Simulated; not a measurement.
# The cost of calculations on C5H11PS

C5H11PS (SMILES CC1CC[PH](=S)C1) has 18 atoms, and is taken here as neutral and with spin multiplicity 1. A run at the CCSD(T)/def2-SVP level (161 basis functions) took 48 s, on 4 threads of an Arm Neoverse V1. Every run below took under a minute.

Neighbour distances include: P–S 1.96 Å, C–P 1.87 Å, C–C 1.53 to 1.55 Å, P–H 1.43 Å. Single points, run with an electronic-structure code. Each one ran with 4 threads of an Arm Neoverse V1.

| Method | Basis | Energy (hartree) | Correlation energy (hartree) | Wall time | Notes |
| --- | --- | --- | --- | --- | --- |
| MP2 | def2-TZVPP (393 functions) | −935.33371 | −1.19560 | 14 s | 15 frozen orbitals |
| CCSD(T) | def2-SVP (161 functions) | −934.73670 | −1.07724 | 48 s | 15 frozen orbitals |

No ratio is drawn from the two times, since the runs differ in settings.

Another geometry was used too. Neighbour distances include: P–S 1.93 Å, C–P 1.85 Å, C–C 1.53 Å, P–H 1.40 Å. Single point, computed with an electronic-structure code. Settings: def2-SVP (161 functions); no search from other starts. r²SCAN-D4 took 2.8 s on 4 threads of an Arm Neoverse V1. Result: energy −936.18132 hartree.

The CCSD(T)/def2-SVP run was launched with `dft run input.yaml --threads 4 --pin off --max-ram 7830MiB --events-out events.jsonl --progress --plain --runs-dir runs`.

Each time is the wall time of a single run on a shared host, where other jobs can slow it. The program was a development build of December 2026, and later builds may differ in speed. Unless noted, its times include a search for a lower state from other starts. The results hold for the settings shown, and need not be converged.
